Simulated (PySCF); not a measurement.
# What PBE and B3LYP cost for C15H21Br

C15H21Br (SMILES Cc1ccc(C2(C)CCC(Br)C2(C)C)cc1) has 37 atoms, and is taken here as neutral and with spin multiplicity 1. An NMR calculation at the B3LYP/pcSseg-1 level (401 basis functions) finished in 5.0 min in PySCF, on 1 thread of an Intel Xeon Platinum 8375C (Ice Lake). Every run below took under ten minutes.

Neighbour distances: C–Br 1.96 Å, C–C 1.38 to 1.57 Å, C–H 1.08 to 1.09 Å. NMR calculations, run with PySCF 2.14.0 (with in-house routines). Settings: pcSseg-1 (401 functions); density fitting. Hardware for each run: 1 thread of an Intel Xeon Platinum 8375C (Ice Lake).

| Method | Mean C shielding (ppm) | Mean H shielding (ppm) | HOMO–LUMO gap (eV) | Wall time | Notes |
| --- | --- | --- | --- | --- | --- |
| PBE | 103.9 | 28.77 | 4.70 | 6.3 min |  |
| B3LYP | 102.3 | 29.00 | 6.19 | 5.0 min |  |
| PBE0 | 108.4 | 28.87 | 6.59 | 8.4 min | also fields on a grid |

At the same numerical settings on the same kind of machine, B3LYP took about 0.80 times as long as PBE. A ratio under one can come from fewer iterations or a quieter host. No ratio to PBE is drawn for PBE0, since the runs differ in settings. A busy host probably lengthened the run of PBE0.

Times are wall-clock times, each measured once on a host shared with other jobs, which makes it rough. The results hold for the settings shown, and need not be converged.
